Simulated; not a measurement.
# How long does revPBE0 take for TaCl4F?

TaCl4F (SMILES [F][Ta]([Cl])([Cl])([Cl])[Cl]) has 6 atoms, and is taken here as neutral and with spin multiplicity 3, which need not be its ground state. A run at the revPBE0-D3(BJ)/def2-mTZVPP level (168 basis functions) took 11 s, on 4 threads of an Arm Neoverse V2. Every run below took under a minute.

Neighbour distances: Ta–Cl 2.27 to 2.32 Å, Ta–F 1.85 Å. Single point with forces, computed with an electronic-structure code. Settings: def2-mTZVPP (168 functions); unrestricted; no search from other starts; core potential. revPBE0-D3(BJ) took 11 s on 4 threads of an Arm Neoverse V2. Result: energy −1997.59020 hartree, dipole 0.87 D.

Another geometry was used too. Neighbour distances: Ta–Cl 2.19 to 2.56 Å, Ta–F 1.82 Å. Single point, run with an electronic-structure code. Settings: def2-SVP (118 functions); unrestricted; no search from other starts; core potential. r²SCAN-D4 took 3.3 s on 2 threads of an Intel Xeon 6975P-C (Granite Rapids). Result: energy −1997.07746 hartree.

The revPBE0-D3(BJ)/def2-mTZVPP run was launched with `dft run in.yaml --threads 4 --pin off --events-out ev --progress --plain --max-ram 11315MiB`.

Each time is the wall time of a single run on a host shared with other jobs, which makes it rough. The times of the program are those of a development build of December 2026. Results belong to these settings; their convergence is not shown here.
